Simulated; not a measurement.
# The cost of calculations on NaSiH3SO

NaSiH3SO (SMILES [SiH2]=[O+][Na-][SH]) has 7 atoms, and is taken here as neutral and with spin multiplicity 1. A run at the r²SCAN-D4/def2-SVP level (80 basis functions) needed 2.2 s, on 2 threads of an Arm Neoverse V1.

Neighbour distances include: Na–S 2.52 Å, Si–O 1.51 Å, Na–O 2.15 Å, S–H 1.32 Å. Single points, run with an electronic-structure code. Each one ran with 2 threads of an Arm Neoverse V1.

| Method | Basis | Energy (hartree) | Wall time | Notes |
| --- | --- | --- | --- | --- |
| r²SCAN-D4 | def2-SVP (80 functions) | −926.58702 | 2.2 s | no search from other starts |
| HF | STO-3G (35 functions) | −914.13568 | 0.12 s |  |

No cost ratio is given, since the runs differ in settings.

The r²SCAN-D4/def2-SVP run was launched with `dft run input.yaml --threads 2 --pin off --max-ram 4350MiB --events-out events.jsonl --progress --plain --runs-dir runs`.

Each time is the wall time of a single run on a shared host, where other jobs can slow it. The times of the program are those of a development build of December 2026. Unless noted, its times include a search for a lower state from other starts. Results belong to these settings; their convergence is not shown here.
